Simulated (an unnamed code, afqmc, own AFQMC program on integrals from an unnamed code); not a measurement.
How long does CCSDT(Q) take for CH3Ge?

CH3Ge has 5 atoms, and is taken here with a charge of +1 and with spin multiplicity 3, which need not be its ground state. A run at the CCSDT(Q)/cc-pVTZ level (115 basis functions) finished in 18 s in the unnamed code, on one NVIDIA H100 GPU and 2 threads of an AMD EPYC 7R13 (Zen 3).

Neighbour distances: Ge–C 1.88 Å, Ge–H 1.58 Å, C–H 1.09 Å. Single points, computed with the unnamed code. Settings: unrestricted.

Method    Basis                       Energy (hartree)  Correlation energy (hartree)  Wall time  Hardware                                            Notes
PBE       cc-pVTZ (115 functions)     −2116.16344       –                             1.5 s      1 × NVIDIA H100 + 2 threads, AMD EPYC 7R13 (Zen 3)
B97M-V    cc-pVTZ (115 functions)     −2116.14642       –                             2.4 s      1 × NVIDIA H100 + 2 threads, AMD EPYC 7R13 (Zen 3)
r²SCAN    cc-pVTZ (115 functions)     −2116.50273       –                             2.0 s      1 × NVIDIA H100 + 2 threads, AMD EPYC 7R13 (Zen 3)
HF        cc-pVTZ (115 functions)     −2114.66320       –                             2.0 s      1 thread, AMD EPYC 7R13 (Zen 3)
B3LYP     cc-pVTZ (115 functions)     −2116.58712       –                             3.5 s      1 × NVIDIA H100 + 2 threads, AMD EPYC 7R13 (Zen 3)
PBE0      cc-pVTZ (115 functions)     −2116.22355       –                             4.8 s      1 × NVIDIA H100 + 2 threads, AMD EPYC 7R13 (Zen 3)
ωB97M-V   cc-pVTZ (115 functions)     −2116.39322       –                             5.5 s      1 × NVIDIA H100 + 2 threads, AMD EPYC 7R13 (Zen 3)
B2PLYP    cc-pVTZ (115 functions)     −2116.08521       –                             4.0 s      1 × NVIDIA H100 + 2 threads, AMD EPYC 7R13 (Zen 3)  15 frozen orbitals
MP2       STO-3G (26 functions)       −2090.65229       −0.06404                      0.51 s     1 thread, Arm Neoverse V2                           15 frozen orbitals; also forces
RPA@PBE   cc-pVTZ (115 functions)     −2115.05305       −0.42629                      2.5 s      1 × NVIDIA H100 + 2 threads, AMD EPYC 7R13 (Zen 3)  15 frozen orbitals
CCSD(T)   cc-pVTZ (115 functions)     −2114.91345       −0.25023                      6.5 s      1 × NVIDIA H100 + 2 threads, AMD EPYC 7R13 (Zen 3)  15 frozen orbitals
CCSD(T)   def2-QZVPP (236 functions)  −2114.93091       −0.26189                      16 s       1 × NVIDIA H100 + 1 thread, AMD EPYC 7R13 (Zen 3)   15 frozen orbitals
CCSDT(Q)  cc-pVTZ (115 functions)     −2114.91498       −0.25176                      18 s       1 × NVIDIA H100 + 2 threads, AMD EPYC 7R13 (Zen 3)  15 frozen orbitals

No ratio to PBE/cc-pVTZ is drawn for the higher levels, because of different hardware or settings or searches for a lower state. CCSDT(Q)/cc-pVTZ lies 1.53 millihartree below CCSD(T)/cc-pVTZ.

The geometry is the same as above. Single point, computed with afqmc (an in-house AFQMC program). Settings: cc-pVTZ (115 functions); unrestricted; 10 correlated electrons; integrals made beforehand. AFQMC/CISD (phaseless, with the CISD trial state; statistical error 0.18 millihartree) result: energy −2114.91434 hartree.

The CCSDT(Q)/cc-pVTZ run was launched with:
    dft run in.yaml --threads 2 --pin off --events-out ev --progress --plain --max-ram 16896MiB --backend cuda --devices 0, --max-vram 18GiB

Times are wall-clock times, each measured once on a host shared with other jobs, which makes it rough. Other jobs may have used the GPU too. The unnamed code was a development build of December 2026, and later builds may differ in speed. Unless noted, its times include a search for a lower state from other starts. Results belong to these settings; their convergence is not shown here.
